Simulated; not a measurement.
# CH2AlF2Li at 2 levels of theory: results, times and hardware

CH2AlF2Li has 7 atoms, and is taken here as neutral and with spin multiplicity 1. A run at the r²SCAN-D4/def2-SVP level (79 basis functions) needed 1.1 s, on 2 threads of an Arm Neoverse V2.

Neighbour distances include: Al–F 1.66 to 1.81 Å, Al–C 1.99 Å, Li–Al 2.82 Å, Li–F 1.77 Å. Single points, run with an electronic-structure code. Hardware for each run: 2 threads of an Arm Neoverse V2.

| Method | Basis | Energy (hartree) | Wall time | Notes |
| --- | --- | --- | --- | --- |
| r²SCAN-D4 | def2-SVP (79 functions) | −488.58107 | 1.1 s | no search from other starts |
| HF | STO-3G (31 functions) | −480.98928 | 0.12 s |  |

No cost ratio is given, since the runs differ in settings.

The r²SCAN-D4/def2-SVP run was launched with `dft run input.yaml --threads 2 --pin off --max-ram 4350MiB --events-out events.jsonl --progress --plain --runs-dir runs`.

Each time is the wall time of a single run on a shared host, where other jobs can slow it. The program was a development build of December 2026, and later builds may differ in speed. Unless noted, its times include a search for a lower state from other starts. The results hold for the settings shown, and need not be converged.
